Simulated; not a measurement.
# Ga3H7O8 at 6 levels of theory: results, times and hardware

Ga3H7O8 has 18 atoms, and is taken here as neutral and with spin multiplicity 1. A run at the RPA@PBE/def2-SVP level (243 basis functions) took 15 s, on 4 threads of an Arm Neoverse V1, building on an earlier run. Every run below took under a minute.

Neighbour distances include: Ga–Ga 2.90 Å, Ga–O 1.77 to 2.04 Å, O–O 1.53 Å, Ga–H 1.55 Å. Single points, computed with an electronic-structure code. Settings: no search from other starts. Each one ran with 4 threads of an Arm Neoverse V1.
- PBE-D4 (def2-SVP, 243 functions; started from an earlier run): 5.5 s; energy −6378.09730 hartree, HOMO–LUMO gap 4.07 eV
- r²SCAN-D4 (def2-TZVP, 434 functions; started from an earlier run): 22 s; energy −6380.76595 hartree, HOMO–LUMO gap 4.79 eV
- HF (STO-3G, 101 functions): 1.5 s; energy −6297.68325 hartree, HOMO–LUMO gap 13.69 eV
- PBE0-D4 (def2-SVP, 243 functions; started from an earlier run): 10 s; energy −6378.20047 hartree, HOMO–LUMO gap 7.03 eV
- MP2 (def2-SVP, 243 functions; 35 frozen orbitals; started from an earlier run): 16 s; energy −6373.87043 hartree, correlation energy −2.16290 hartree
- RPA@PBE (def2-SVP, 243 functions; 35 frozen orbitals; started from an earlier run): 15 s; energy −6374.67391 hartree, correlation energy −3.14198 hartree

No ratio to PBE-D4/def2-SVP is drawn for the higher levels, because of different settings or a start from an earlier run.

The RPA@PBE/def2-SVP run was launched with `dft run in.yaml --threads 4 --pin off --events-out ev --progress --plain --max-ram 6963MiB`.

Times are wall-clock times, each measured once on a shared host, where other jobs can slow it. The program was a development build of December 2026, and later builds may differ in speed. Results belong to these settings; their convergence is not shown here.
